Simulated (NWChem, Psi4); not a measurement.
C6H12HgNO4 at 2 levels of theory: results, times and hardware

C6H12HgNO4 has 24 atoms, and is taken here with a charge of −2 and with spin multiplicity 2. A run at the PBE0-D4/LANL2DZ level (143 basis functions) took 92 s in Psi4, on 1 thread of an Intel Xeon Platinum 8259CL (Cascade Lake).

Neighbour distances include: Hg–O 2.42 to 2.46 Å, Hg–N 2.10 Å, C–O 1.25 Å, C–N 1.45 Å. Single point, computed with Psi4 1.11. Settings: LANL2DZ (143 functions); unrestricted; density fitting; core potential; Cartesian functions. PBE0-D4 took 92 s on 1 thread of an Intel Xeon Platinum 8259CL (Cascade Lake). Result: energy −633.34299 hartree.

The highest filled level lies above zero in at least one run, where the extra charge is then held only by the finite basis.

The geometry is the same as above. Single point, computed with NWChem 7.3.0. Settings: LANL2DZ (141 functions); unrestricted; density fitting with weigend coulomb fitting; core potential. r²SCAN result: energy −633.57184 hartree.

The highest filled level lies above zero in at least one run, where the extra charge is then held only by the finite basis.

The PBE0-D4 run was launched with:
    python c6h12hgno4.py

Each time is the wall time of a single run on a host shared with other jobs, which makes it rough. Results belong to these settings; their convergence is not shown here.
